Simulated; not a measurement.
# Timings for C6H7N3: r²SCAN, CCSD(T) and more

C6H7N3 (SMILES CC=Cc1ncncn1) has 16 atoms, and is taken here as neutral and with spin multiplicity 1. A run at the CCSD(T)/def2-SVP level (161 basis functions) finished in 79 s, on 2 threads of an Intel Xeon Platinum 8375C (Ice Lake). Every run below took under five minutes.

Neighbour distances: C–N 1.33 to 1.35 Å, C–C 1.34 to 1.49 Å, C–H 1.09 to 1.10 Å. Single points, computed with an electronic-structure code. Hardware for each run: 2 threads of an Intel Xeon Platinum 8375C (Ice Lake).
- PBE0 (def2-SVPD, 236 functions; also forces): 9.6 s; energy −396.36149 hartree, HOMO–LUMO gap 5.55 eV, dipole 2.08 D
- MP2 (def2-TZVPP, 377 functions; 9 frozen orbitals): 24 s; energy −396.29676 hartree, correlation energy −1.52893 hartree
- CCSD(T) (def2-SVP, 161 functions; 9 frozen orbitals): 79 s; energy −395.68510 hartree, correlation energy −1.36071 hartree

No ratio to PBE0/def2-SVPD is drawn for MP2/def2-TZVPP or CCSD(T)/def2-SVP, since the runs differ in settings.

Another geometry was used too. Neighbour distances: C–N 1.31 to 1.34 Å, C–C 1.34 to 1.48 Å, C–H 1.08 to 1.09 Å. Single point, run with an electronic-structure code. Settings: def2-SVP (161 functions); no search from other starts. r²SCAN-D4 took 6.3 s on 2 threads of an Intel Xeon Platinum 8375C (Ice Lake). Result: energy −396.56600 hartree, HOMO–LUMO gap 3.62 eV.

The CCSD(T)/def2-SVP run was launched with `dft run input.yaml --threads 2 --pin off --max-ram 5220MiB --events-out events.jsonl --progress --plain --runs-dir runs`.

Times are wall-clock times, each measured once on a shared host, where other jobs can slow it. The times of the program are those of a development build of December 2026. Unless noted, its times include a search for a lower state from other starts. The results hold for the settings shown, and need not be converged.
